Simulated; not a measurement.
What HF and r²SCAN cost for CH2GaLiSe

CH2GaLiSe (SMILES [Li][CH2][Ga+][Se]) has 6 atoms, and is taken here with a charge of +1 and with spin multiplicity 2. A run at the r²SCAN-D4/def2-SVP level (97 basis functions) needed 6.6 s, on 2 threads of an Arm Neoverse V1. Every run below took under a minute.

Neighbour distances: Ga–Se 2.33 Å, Ga–C 2.02 Å, Li–C 2.03 Å, C–H 1.10 to 1.11 Å. Single points, run with an electronic-structure code. Settings: unrestricted. Each run used 2 threads of an Arm Neoverse V1.

Method     Basis                    Energy (hartree)  Wall time  Notes
r²SCAN-D4  def2-SVP (97 functions)  −4372.38551       6.6 s      no search from other starts
HF         STO-3G (48 functions)    −4320.27392       11 s

No cost ratio is given, since the runs differ in settings. ⟨S²⟩ of the unrestricted determinant reaches 1.48, against 0.75 for a pure spin state.

The r²SCAN-D4/def2-SVP run was launched with:
    dft run input.yaml --threads 2 --pin off --max-ram 4350MiB --events-out events.jsonl --progress --plain --runs-dir runs

Each time is the wall time of a single run on a host shared with other jobs, which makes it rough. The program was a development build of December 2026, and later builds may differ in speed. Unless noted, its times include a search for a lower state from other starts. The results hold for the settings shown, and need not be converged.
